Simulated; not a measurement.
# Timings for InAl24C3H11O37: PBE, HSE06 and more

The system is a slab of composition InAl24C3H11O37. A run at the HSE06-D3(BJ) level (76 atoms, 1×1×1 k mesh) needed 24 s, on one NVIDIA H100 GPU and 5 threads of an AMD EPYC 7R13 (Zen 3). Every run below took under a minute.

Cell: 76 atoms, edges of 9.518, 9.518 and 21.506 Å, angles of 90°, 90° and 120°. Single points, computed with an electronic-structure code. Settings: a 1×1×1 k mesh; no spin polarisation. Each one ran with one NVIDIA H100 GPU and 5 threads of an AMD EPYC 7R13 (Zen 3).

| Method | Basis | Gap (eV) | Largest force (eV/Å) | Wall time | Notes |
| --- | --- | --- | --- | --- | --- |
| PBE-D3(BJ) | PAW, 550 eV | 0.47 | 6.592 | 11 s | also forces |
| r²SCAN+rVV10 | PAW, 500 eV | 0.75 | 7.278 | 19 s | also forces |
| HSE06-D3(BJ) | PAW, 420 eV | 1.58 | – | 24 s |  |

No ratio to PBE-D3(BJ) is drawn for r²SCAN+rVV10 or HSE06-D3(BJ), since the runs differ in settings. The forces show that the atoms are well away from equilibrium. A busy host probably lengthened the runs of PBE-D3(BJ) and HSE06-D3(BJ).

Times are wall-clock times, each measured once on a shared host, where other jobs can slow it. Other jobs may have used the GPU too. The times of the program are those of a development build of December 2026. Gaps lie between the cell's highest filled and lowest empty level on the k mesh. The 1×1×1 mesh is coarse, and a denser one would cost more. Results belong to these settings; their convergence is not shown here.
